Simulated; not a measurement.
# CH5BrCaSi: results and run times by method

CH5BrCaSi has 9 atoms, and is taken here as neutral and with spin multiplicity 1. A run at the CCSD(T)/def2-SVP level (113 basis functions) needed 16 s, on 2 threads of an Arm Neoverse V1.

Neighbour distances include: Ca–Br 2.88 Å, Si–Br 2.49 Å, Ca–Si 3.32 Å, Ca–C 2.51 Å. Single points, computed with an electronic-structure code. Hardware for each run: 2 threads of an Arm Neoverse V1.
- PBE0 (def2-TZVPD, 218 functions; also forces): 13 s; energy −3581.76244 hartree, HOMO–LUMO gap 4.88 eV, dipole 2.53 D
- MP2 (def2-TZVPP, 227 functions; 20 frozen orbitals): 6.9 s; energy −3579.75039 hartree, correlation energy −0.79668 hartree
- CCSD(T) (def2-SVP, 113 functions; 20 frozen orbitals): 16 s; energy −3579.07261 hartree, correlation energy −0.66629 hartree

No ratio to PBE0/def2-TZVPD is drawn for MP2/def2-TZVPP or CCSD(T)/def2-SVP, since the runs differ in settings.

Another geometry was used too. Neighbour distances include: Ca–Br 2.72 Å, Si–Br 2.45 Å, Ca–Si 2.97 Å, Ca–C 2.37 Å. Single point, computed with an electronic-structure code. Settings: def2-SVP (113 functions); no search from other starts. r²SCAN-D4 took 3.3 s on 2 threads of an Arm Neoverse V1. Result: energy −3581.74719 hartree.

The CCSD(T)/def2-SVP run was launched with `dft run input.yaml --threads 2 --pin off --max-ram 4350MiB --events-out events.jsonl --progress --plain --runs-dir runs`.

Each time is the wall time of a single run on a shared host, where other jobs can slow it. The times of the program are those of a development build of December 2026. Unless noted, its times include a search for a lower state from other starts. Results belong to these settings; their convergence is not shown here.
